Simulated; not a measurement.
# C5H7N at 2 levels of theory: results, times and hardware

C5H7N has 13 atoms, and is taken here with a charge of −1 and with spin multiplicity 2. A run at the r²SCAN50/ANO-RCC-VTZP level (278 basis functions) needed 59 s, on 4 threads of an Arm Neoverse V2. Every run below took under five minutes.

Neighbour distances: C–N 1.36 to 1.44 Å, C–C 1.37 to 1.41 Å, C–H 1.08 to 1.09 Å. Single points, computed with an electronic-structure code. Settings: unrestricted. Each one ran with 4 threads of an Arm Neoverse V2.

| Method | Basis | Energy (hartree) | Wall time |
| --- | --- | --- | --- |
| wPBEh | aug-pcseg-2 (437 functions) | −249.28587 | 4.0 min |
| r²SCAN50 | ANO-RCC-VTZP (278 functions) | −249.44979 | 59 s |

No cost ratio is given, since the runs differ in settings.

The r²SCAN50/ANO-RCC-VTZP run was launched with `dft run in.yaml --threads 4 --pin off --events-out ev --progress --plain --max-ram 10444MiB`.

Each time is the wall time of a single run on a host shared with other jobs, which makes it rough. The program was a development build of December 2026, and later builds may differ in speed. Unless noted, its times include a search for a lower state from other starts. The results hold for the settings shown, and need not be converged.
